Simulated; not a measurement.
# C2H5S: results and run times by method

C2H5S has 8 atoms, and is taken here with a charge of −1 and with spin multiplicity 1. A run at the CCSD(T)/def2-TZVPPD level (210 basis functions) needed 73 s, on 2 threads of an Arm Neoverse V1.

Neighbour distances: C–C 1.33 Å, S–H 1.35 Å, C–H 1.09 to 1.10 Å. No bond of normal length joins C2H4 and HS, which come within 2.63 Å. Single points, run with an electronic-structure code. Settings: def2-TZVPPD (210 functions). Hardware for each run: 2 threads of an Arm Neoverse V1.

| Method | Energy (hartree) | Correlation energy (hartree) | HOMO–LUMO gap (eV) | Wall time | Notes |
| --- | --- | --- | --- | --- | --- |
| PBE-D4 | −477.17840 | – | – | 2.5 s |  |
| r²SCAN-D4 | −477.37893 | – | – | 5.5 s |  |
| B3LYP-D4 | −477.49915 | – | – | 3.8 s |  |
| PBE0-D4 | −477.22016 | – | 3.85 | 3.5 s |  |
| ωB97M-V | −477.38792 | – | – | 11 s |  |
| CCSD(T) | −476.81285 | −0.60417 | – | 73 s | 7 frozen orbitals |

With matching settings and hardware, r²SCAN-D4 took about 2.2 times as long as PBE-D4, ωB97M-V about 4.5 times and CCSD(T) about 29 times.

The CCSD(T) run was launched with `dft run in.yaml --threads 2 --pin off --events-out ev --progress --plain --max-ram 4352MiB`.

Times are wall-clock times, each measured once on a shared host, where other jobs can slow it. The program was a development build of December 2026, and later builds may differ in speed. Unless noted, its times include a search for a lower state from other starts. Results belong to these settings; their convergence is not shown here.
